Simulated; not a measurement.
# How long does r²SCAN take for SnSi2H2?

SnSi2H2 (SMILES [SiH][Sn]#[SiH]) has 5 atoms, and is taken here as neutral and with spin multiplicity 3, which need not be its ground state. A run at the r²SCAN-D4/def2-SVP level (72 basis functions) needed 9.9 s, on 1 thread of an Intel Xeon at 2.5 GHz (Skylake/Cascade Lake). Every run below took under a minute.

Neighbour distances: Sn–Si 2.43 to 2.50 Å, Si–H 1.48 to 1.49 Å. Single points, computed with an electronic-structure code. Settings: unrestricted. Each run used 1 thread of an Intel Xeon at 2.5 GHz (Skylake/Cascade Lake).

| Method | Basis | Energy (hartree) | Wall time | Notes |
| --- | --- | --- | --- | --- |
| r²SCAN-D4 | def2-SVP (72 functions) | −794.20539 | 9.9 s | no search from other starts; core potential |
| HF | STO-3G (47 functions) | −6535.46480 | 18 s |  |

No cost ratio is given, since the runs differ in settings. ⟨S²⟩ of the unrestricted determinant reaches 2.68, against 2.00 for a pure spin state.

The r²SCAN-D4/def2-SVP run was launched with `dft run input.yaml --threads 1 --pin off --max-ram 2610MiB --events-out events.jsonl --progress --plain --runs-dir runs`.

Each time is the wall time of a single run on a shared host, where other jobs can slow it. The times of the program are those of a development build of December 2026. Unless noted, its times include a search for a lower state from other starts. The results hold for the settings shown, and need not be converged.
